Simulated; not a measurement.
# How long does HSE06 take for Ga16N15Se?

The system is a supercell of composition Ga16N15Se. A run at the HSE06 level (32 atoms, 1×1×1 shifted k mesh) needed 2.0 min, on 8 threads of an Arm Neoverse V2, building on an earlier run. Every run below took under five minutes.

Cell: 32 atoms, edges of 6.437, 6.437 and 10.487 Å, angles of 90°, 90° and 120°, 11.76 Å³ per atom. Single points with forces, run with an electronic-structure code. Settings: a 1×1×1 shifted k mesh; spin-polarised; total moment held. Each one ran with 8 threads of an Arm Neoverse V2.

| Method | Basis | Gap (eV) | Largest force (eV/Å) | Net moment (μB) | Wall time | Notes |
| --- | --- | --- | --- | --- | --- | --- |
| PBE | PAW (an earlier set), 550 eV | 0.68 | 0.008 | 1.00 | 8.5 s |  |
| r²SCAN | PAW (an earlier set), 500 eV | 1.15 | 0.096 | 1.00 | 12 s |  |
| HSE06 | PAW (an earlier set), 420 eV | 1.76 | 0.117 | 1.00 | 2.0 min | started from an earlier run; also populations, field gradients and analysis of states |

No ratio to PBE is drawn for r²SCAN or HSE06, since the runs differ in settings. At one k point in this cell, the results of HSE06 may be off.

The HSE06 run was launched with `dft run input.yaml --threads 8 --pin off --max-ram 18841MiB --backend cpu --events-out ev --progress --plain --runs-dir out`.

Times are wall-clock times, each measured once on a shared host, where other jobs can slow it. The times of the program are those of a development build of December 2026. With spin, its times can include a search for a lower state. Gaps lie between the cell's highest filled and lowest empty level on the k mesh. The 1×1×1 mesh is coarse, and a denser one would cost more. The results hold for the settings shown, and need not be converged.
